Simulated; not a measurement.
# SnSiH4F at 6 levels of theory: results, times and hardware

SnSiH4F has 7 atoms, and is taken here with a charge of +1 and with spin multiplicity 1. A run at the CCSD(T)/def2-TZVPP level (179 basis functions) finished in 80 s, on 2 threads of an Intel Xeon at 2.5 GHz. Every run below took under five minutes.

Neighbour distances: Sn–Si 2.66 Å, Sn–F 1.90 Å, Sn–H 1.69 Å, Si–H 1.48 Å. Single points, computed with an electronic-structure code. Settings: def2-TZVPP (179 functions); core potential. Each run used 2 threads of an Intel Xeon at 2.5 GHz.
- PBE-D4: 3.1 s; energy −605.52343 hartree
- r²SCAN-D4: 6.5 s; energy −605.78244 hartree
- B3LYP-D4: 4.4 s; energy −605.88032 hartree
- PBE0-D4: 4.6 s; energy −605.56053 hartree, HOMO–LUMO gap 4.61 eV
- ωB97M-V: 12 s; energy −605.66886 hartree
- CCSD(T) (10 frozen orbitals): 80 s; energy −604.53246 hartree, correlation energy −0.71420 hartree

On like hardware and at like settings, r²SCAN-D4 took about 2.1 times as long as PBE-D4, ωB97M-V about 3.9 times and CCSD(T) about 26 times.

The CCSD(T) run was launched with `dft run in.yaml --threads 2 --pin off --events-out ev --progress --plain --max-ram 4352MiB`.

Each time is the wall time of a single run on a shared host, where other jobs can slow it. The program was a development build of December 2026, and later builds may differ in speed. Unless noted, its times include a search for a lower state from other starts. Results belong to these settings; their convergence is not shown here.
